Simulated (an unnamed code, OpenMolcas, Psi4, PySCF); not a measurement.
CHN: results and run times by method

CHN has 3 atoms, and is taken here with a charge of −1 and with spin multiplicity 2. A run at the CCSD(T)/aug-cc-pVTZ level (115 basis functions) took 28 s in the unnamed code, on 1 thread of an Arm Neoverse V1.

Neighbour distances: C–N 1.16 Å, N–H 1.00 Å. Single points, run with the unnamed code. Settings: unrestricted. Each one ran with 1 thread of an Arm Neoverse V1.

Method    Basis                        Energy (hartree)  Correlation energy (hartree)  Wall time  Notes
PBE       STO-3G (11 functions)        −91.72062         –                             11 s
SVWN5     STO-3G (11 functions)        −91.01156         –                             6.9 s
r²SCAN    STO-3G (11 functions)        −91.79656         –                             7.5 s
HF        STO-3G (11 functions)        −91.29779         –                             0.18 s
B3LYP     STO-3G (11 functions)        −91.83824         –                             16 s
HSE06     STO-3G (11 functions)        −91.73438         –                             19 s
PBE0      STO-3G (11 functions)        −91.73949         –                             14 s
B2PLYP    STO-3G (11 functions)        −91.68642         –                             16 s       2 frozen orbitals
MP2       STO-3G (11 functions)        −91.37565         −0.07785                      0.26 s     2 frozen orbitals
RPA@PBE   STO-3G (11 functions)        −91.45619         −0.16468                      17 s       2 frozen orbitals
CCSD(T)   STO-3G (11 functions)        −91.39525         −0.09746                      0.44 s     2 frozen orbitals
CCSD(T)   aug-cc-pVTZ (115 functions)  −93.24086         −0.36811                      28 s       2 frozen orbitals
CCSDT     STO-3G (11 functions)        −91.39601         −0.09822                      0.93 s     2 frozen orbitals
CCSDT(Q)  STO-3G (11 functions)        −91.39596         −0.09817                      2.0 s      2 frozen orbitals
CCSDTQ    STO-3G (11 functions)        −91.39593         −0.09814                      35 s       2 frozen orbitals
full CI   STO-3G (11 functions)        −91.39593         –                             0.46 s     2 frozen orbitals

No ratio to PBE/STO-3G is drawn for the higher levels, because of different settings or searches for a lower state. CCSDTQ/STO-3G lies 0.68 millihartree below CCSD(T)/STO-3G.

The geometry is the same as above. Single points, computed with Psi4 1.11. Settings: aug-cc-pVTZ (115 functions); unrestricted.

Method   Energy (hartree)  Correlation energy (hartree)  Notes
PBE      −93.31034         –                             also forces
r²SCAN   −93.36506         –                             also forces
HF       −92.87275         –                             also forces
ωB97M-V  −93.38489         –
B2PLYP   −93.35201         –                             2 frozen orbitals; density fitting for correlation
MP2      −93.21479         −0.34203                      2 frozen orbitals
MP3      −93.21898         −0.34623                      2 frozen orbitals
CCSD(T)  −93.24086         −0.36811                      2 frozen orbitals

No ratio to PBE is drawn for the higher levels, since the runs differ in hardware or settings. The highest filled level lies above zero in at least one run, where the extra charge is then held only by the finite basis. MP2 gives 93 % of the correlation energy of CCSD(T).

The geometry is the same as above. Single points, run with PySCF 2.14.0. Settings: aug-cc-pVTZ (115 functions); unrestricted.

Method   Energy (hartree)  Correlation energy (hartree)  Notes
PBE      −93.31032         –
r²SCAN   −93.36506         –
PBE0     −93.30959         –
B2PLYP   −93.35200         –                             2 frozen orbitals
CCSD(T)  −93.24086         −0.36811                      2 frozen orbitals

The highest filled level lies above zero in at least one run, where the extra charge is then held only by the finite basis.

The geometry is the same as above. Single points, run with OpenMolcas 26.06. Settings: aug-cc-pVTZ (115 functions); unrestricted. Hardware for each run: 1 thread of an Arm Neoverse V1.

Method  Energy (hartree)
PBE     −93.31033
r²SCAN  −93.36505
HF      −92.87275
B3LYP   −93.42790

The highest filled level lies above zero in at least one run, where the extra charge is then held only by the finite basis.

The CCSD(T)/aug-cc-pVTZ (unnamed code) run was launched with:
    dft run molecule.yaml --threads 1 --pin off --max-ram 3480MiB --events-out events.jsonl --progress --plain --runs-dir runs

Times are wall-clock times, each measured once on a host shared with other jobs, which makes it rough. The unnamed code was a development build of December 2026, and later builds may differ in speed. Unless noted, its times include a search for a lower state from other starts. Results belong to these settings; their convergence is not shown here.
